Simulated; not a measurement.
BaCa3Te4 at 2 levels of theory: results, times and hardware

The system is a crystal of composition BaCa3Te4. A run at the r²SCAN level (8 atoms, 6×6×6 k mesh) needed 52 s, on 2 threads of an Arm Neoverse V1. Every run below took under a minute.

Cell: 8 atoms, space group I4/mmm, edges of 8.032 Å, angles of 131.4°, 131.4° and 71.1°, 35.66 Å³ per atom. Single points with forces, stress and bands on a path, run with an electronic-structure code. Settings: a 6×6×6 k mesh; no spin polarisation. Each run used 2 threads of an Arm Neoverse V1.

Method  Basis        Gap (eV)  Pressure (GPa)  Largest force (eV/Å)  Wall time
PBE     PAW, 420 eV  1.57      0.2             0.008                 24 s
r²SCAN  PAW, 500 eV  1.96      0.0             0.004                 52 s

No cost ratio is given, since the runs differ in settings.

The r²SCAN run was launched with:
    dft run input.yaml --threads 2 --pin off --max-ram 3686MiB --backend cpu --events-out ev --progress --plain --runs-dir out

Times are wall-clock times, each measured once on a shared host, where other jobs can slow it. The program was a development build of December 2026, and later builds may differ in speed. Gaps are read on the k mesh, which can miss the band edges. Results belong to these settings; their convergence is not shown here.
